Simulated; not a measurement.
# How long does r²SCAN take for CH3GaS?

CH3GaS (SMILES [CH2-][Ga+][SH]) has 6 atoms, and is taken here as neutral and with spin multiplicity 1. A run at the r²SCAN-D4/def2-SVP level (79 basis functions) finished in 1.2 s, on 2 threads of an Arm Neoverse V1.

Neighbour distances: Ga–S 2.28 Å, Ga–C 1.96 Å, S–H 1.33 Å, C–H 1.11 Å. Single points, computed with an electronic-structure code. Each run used 2 threads of an Arm Neoverse V1.
- r²SCAN-D4 (def2-SVP, 79 functions; no search from other starts): 1.2 s; energy −2362.44675 hartree
- HF (STO-3G, 35 functions): 0.16 s; energy −2333.08294 hartree

No ratio is drawn from the two times, since the runs differ in settings.

The r²SCAN-D4/def2-SVP run was launched with `dft run input.yaml --threads 2 --pin off --max-ram 4350MiB --events-out events.jsonl --progress --plain --runs-dir runs`.

Each time is the wall time of a single run on a shared host, where other jobs can slow it. The program was a development build of December 2026, and later builds may differ in speed. Unless noted, its times include a search for a lower state from other starts. The results hold for the settings shown, and need not be converged.
